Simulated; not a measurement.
# How long does r²SCAN take for CH3AlGe?

CH3AlGe (SMILES [AlH3-][C]#[Ge]) has 6 atoms, and is taken here with a charge of −1 and with spin multiplicity 2. A run at the r²SCAN-D4/def2-SVPD level (106 basis functions) finished in 20 s, on 2 threads of an Arm Neoverse V2. Every run below took under a minute.

Neighbour distances: Ge–C 1.79 Å, Al–C 1.99 Å, Al–H 1.63 Å. Single points, run with an electronic-structure code. Settings: unrestricted. Each one ran with 2 threads of an Arm Neoverse V2.

| Method | Basis | Energy (hartree) | Wall time | Notes |
| --- | --- | --- | --- | --- |
| r²SCAN-D4 | def2-SVPD (106 functions) | −2358.85073 | 20 s | no search from other starts |
| HF | STO-3G (35 functions) | −2329.64442 | 3.3 s |  |

No ratio is drawn from the two times, since the runs differ in settings. ⟨S²⟩ of the unrestricted determinant reaches 1.38, against 0.75 for a pure spin state.

The r²SCAN-D4/def2-SVPD run was launched with `dft run input.yaml --threads 2 --pin off --max-ram 4350MiB --events-out events.jsonl --progress --plain --runs-dir runs`.

Each time is the wall time of a single run on a host shared with other jobs, which makes it rough. The program was a development build of December 2026, and later builds may differ in speed. Unless noted, its times include a search for a lower state from other starts. The results hold for the settings shown, and need not be converged.
